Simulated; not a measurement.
Timings for CAlGa: HF and CCSD(T)

CAlGa has 3 atoms, and is taken here with a charge of +1 and with spin multiplicity 2. A run at the CCSD(T)/cc-pVDZ level (59 basis functions) needed 36 s, on 1 thread of an Arm Neoverse V2.

Neighbour distances: Ga–Al 2.69 Å, Ga–C 1.94 Å. Single points, computed with an electronic-structure code. Settings: cc-pVDZ (59 functions). Each run used 1 thread of an Arm Neoverse V2.

Method   Energy (hartree)  Correlation energy (hartree)  Wall time  Notes
HF       −2202.59910       –                             12 s       unrestricted
CCSD(T)  −2202.76483       −0.20089                      36 s       20 frozen orbitals; restricted open-shell

No ratio is drawn from the two times, since the runs differ in settings. ⟨S²⟩ of the unrestricted determinant reaches 1.94, against 0.75 for a pure spin state.

The CCSD(T) run was launched with:
    dft run in.yaml --threads 1 --pin off --events-out ev --progress --plain --max-ram 2393MiB

Times are wall-clock times, each measured once on a host shared with other jobs, which makes it rough. The program was a development build of December 2026, and later builds may differ in speed. Unless noted, its times include a search for a lower state from other starts. Results belong to these settings; their convergence is not shown here.
